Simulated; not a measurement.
How long does CCSD(T) take for C4H3BrCl2?

C4H3BrCl2 (SMILES ClC(Br)C1=CC1Cl) has 10 atoms, and is taken here as neutral and with spin multiplicity 1. A run at the CCSD(T)/def2-SVP level (139 basis functions) finished in 27 s, on 4 threads of an Arm Neoverse V1.

Neighbour distances: C–Br 1.96 Å, C–Cl 1.80 to 1.82 Å, C–C 1.31 to 1.48 Å, C–H 1.09 to 1.10 Å. Single points, computed with an electronic-structure code. Each one ran with 4 threads of an Arm Neoverse V1.

Method   Basis                       Energy (hartree)  Correlation energy (hartree)  Wall time  Notes
MP2      def2-TZVPP (298 functions)  −3645.90276       −1.29278                      9.3 s      23 frozen orbitals
CCSD(T)  def2-SVP (139 functions)    −3644.91386       −1.10958                      27 s       23 frozen orbitals

No cost ratio is given, since the runs differ in settings.

Another geometry was used too. Neighbour distances: C–Br 1.96 Å, C–Cl 1.78 to 1.80 Å, C–C 1.31 to 1.49 Å, C–H 1.06 to 1.09 Å. Single point, run with an electronic-structure code. Settings: def2-SVP (139 functions); no search from other starts. r²SCAN-D4 took 2.2 s on 4 threads of an Arm Neoverse V1. Result: energy −3647.82398 hartree.

The CCSD(T)/def2-SVP run was launched with:
    dft run input.yaml --threads 4 --pin off --max-ram 7830MiB --events-out events.jsonl --progress --plain --runs-dir runs

Each time is the wall time of a single run on a host shared with other jobs, which makes it rough. The times of the program are those of a development build of December 2026. Unless noted, its times include a search for a lower state from other starts. Results belong to these settings; their convergence is not shown here.
